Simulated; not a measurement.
SiF5: results and run times by method

SiF5 has 6 atoms, and is taken here with a charge of −2 and with spin multiplicity 2. A run at the HSE06-D4/cc-pVTZ-DK level (184 basis functions) needed 4.3 s, on 4 threads of an Intel Xeon at 2.7 GHz. Every run below took under a minute.

Neighbour distances: Si–F 1.65 to 1.69 Å. Single points, run with an electronic-structure code. Settings: unrestricted. Each run used 4 threads of an Intel Xeon at 2.7 GHz.

Method          Basis                       Energy (hartree)  Wall time  Notes
HSE06-D4        cc-pVTZ-DK (184 functions)  −789.39264        4.3 s
r²SCAN0-D3(BJ)  def2-TZVPD (243 functions)  −788.87374        18 s       no search from other starts

No ratio is drawn from the two times, since the runs differ in settings.

The HSE06-D4/cc-pVTZ-DK run was launched with:
    dft run in.yaml --threads 4 --pin off --events-out ev --progress --plain --max-ram 3916MiB

Times are wall-clock times, each measured once on a shared host, where other jobs can slow it. The times of the program are those of a development build of December 2026. Unless noted, its times include a search for a lower state from other starts. The results hold for the settings shown, and need not be converged.
